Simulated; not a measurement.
# Li3Ir3Ni at 2 levels of theory: results, times and hardware

The system is a crystal of composition Li3Ir3Ni. A run at the r²SCAN level (7 atoms, 6×6×6 k mesh) took 16 s, on 1 thread of an Intel Xeon Platinum 8488C (Sapphire Rapids). Every run below took under five minutes.

Starting cell: 7 atoms, space group R-3m, edges of 5.493 Å, angles of 47.5°, 11.79 Å³ per atom. Relaxation of cell and atoms, computed with an electronic-structure code. Further output: populations. Settings: plane waves to 420 eV with PAW; a 4×4×4 k mesh; spin-polarised. PBE took 74 s on 1 thread of an Intel Xeon Platinum 8488C (Sapphire Rapids). Result: relaxed volume 14.51 Å³/atom, no gap.

Another cell: 7 atoms, space group R-3m, edges of 5.337 Å, angles of 57.7°, 14.54 Å³ per atom. Single point with forces and stress, computed with an electronic-structure code. Settings: plane waves to 500 eV with PAW; a 6×6×6 k mesh; no spin polarisation. r²SCAN took 16 s on 1 thread of an Intel Xeon Platinum 8488C (Sapphire Rapids). Result: no gap, pressure −3.5 GPa.

The r²SCAN run was launched with `dft run input.yaml --threads 1 --pin off --max-ram 2560MiB --backend cpu --events-out ev --progress --plain --runs-dir out`.

Times are wall-clock times, each measured once on a host shared with other jobs, which makes it rough. The program was a development build of December 2026, and later builds may differ in speed. Some runs may not have reached the lowest state. The results hold for the settings shown, and need not be converged.
